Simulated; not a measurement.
# How long does r²SCAN take for C4H4F?

C4H4F (SMILES FC=C1[CH-]C1) has 9 atoms, and is taken here with a charge of −1 and with spin multiplicity 1. A run at the r²SCAN-D4/def2-SVPD level (135 basis functions) needed 3.3 s, on 2 threads of an Intel Xeon at 2.5 GHz (Skylake/Cascade Lake).

Neighbour distances: C–F 1.42 Å, C–C 1.33 to 1.51 Å, C–H 1.08 to 1.11 Å. Single points, computed with an electronic-structure code. Each run used 2 threads of an Intel Xeon at 2.5 GHz (Skylake/Cascade Lake).

| Method | Basis | Energy (hartree) | Wall time | Notes |
| --- | --- | --- | --- | --- |
| r²SCAN-D4 | def2-SVPD (135 functions) | −254.25165 | 3.3 s | no search from other starts |
| HF | STO-3G (29 functions) | −249.65948 | 0.31 s |  |

No cost ratio is given, since the runs differ in settings.

The r²SCAN-D4/def2-SVPD run was launched with `dft run input.yaml --threads 2 --pin off --max-ram 4350MiB --events-out events.jsonl --progress --plain --runs-dir runs`.

Each time is the wall time of a single run on a host shared with other jobs, which makes it rough. The program was a development build of December 2026, and later builds may differ in speed. Unless noted, its times include a search for a lower state from other starts. Results belong to these settings; their convergence is not shown here.
